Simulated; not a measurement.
# Timings for Rb2LiInS2: PBE and r²SCAN

The system is a crystal of composition Rb2LiInS2. A run at the r²SCAN level (6 atoms, 8×6×4 k mesh) finished in 53 s, on 1 thread of an Arm Neoverse V2.

Starting cell: 6 atoms, space group Pmm2, edges of 4.644, 4.730 and 8.194 Å, angles of 90°, 30.00 Å³ per atom. Relaxation of cell and atoms, computed with an electronic-structure code. Settings: plane waves to 420 eV with PAW; a 3×3×2 k mesh; no spin polarisation. PBE took 49 s on 1 thread of an Arm Neoverse V2. Result: relaxed volume 32.84 Å³/atom, gap 1.19 eV.

Another cell: 6 atoms, space group Pmm2, edges of 4.077, 4.803 and 10.404 Å, angles of 90°, 33.95 Å³ per atom. Single point with forces and stress, computed with an electronic-structure code. Settings: plane waves to 500 eV with PAW; an 8×6×4 k mesh; no spin polarisation. r²SCAN took 53 s on 1 thread of an Arm Neoverse V2. Result: gap 1.03 eV, pressure −0.6 GPa, largest force 0.168 eV/Å.

The r²SCAN run was launched with `dft run input.yaml --threads 1 --pin off --max-ram 2560MiB --backend cpu --events-out ev --progress --plain --runs-dir out`.

Times are wall-clock times, each measured once on a shared host, where other jobs can slow it. The program was a development build of December 2026, and later builds may differ in speed. Gaps are read on the k mesh, which can miss the band edges. The results hold for the settings shown, and need not be converged.
